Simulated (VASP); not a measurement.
# Timings for Ir2Se2S: PBE and r²SCAN

The system is a crystal of composition Ir2Se2S. A run at the r²SCAN level (5 atoms, 12×12×4 k mesh) needed 8.5 min in VASP, with 1 MPI rank on an AMD EPYC (Zen 5). Every run below took under ten minutes.

Cell: 5 atoms, space group P-6m2, edges of 3.741, 3.741 and 8.637 Å, angles of 90°, 90° and 120°, 20.93 Å³ per atom. Single points with forces and stress, computed with VASP 6.6.1. Settings: a 12×12×4 k mesh; no spin polarisation.

| Method | Basis | Gap (eV) | Pressure (GPa) | Largest force (eV/Å) | Wall time | Hardware | Notes |
| --- | --- | --- | --- | --- | --- | --- | --- |
| PBE | PAW (Ir, S, Se), 500 eV | none | 0.4 | 0.025 | 1.9 min | 1 MPI rank, Intel Xeon | also fields on a grid |
| r²SCAN | PAW (Ir, S, Se), 550 eV | none | −1.9 | 0.186 | 8.5 min | 1 MPI rank, AMD EPYC (Zen 5) |  |

No ratio is drawn from the two times, since the runs differ in hardware and settings. The time of r²SCAN includes a first step with PBE, which took 2.3 min.

Each step of the r²SCAN run was launched with `mpirun -np 1 vasp_std > vasp.out`.

Times are wall-clock times, each measured once on a host shared with other jobs, which makes it rough. The results hold for the settings shown, and need not be converged.
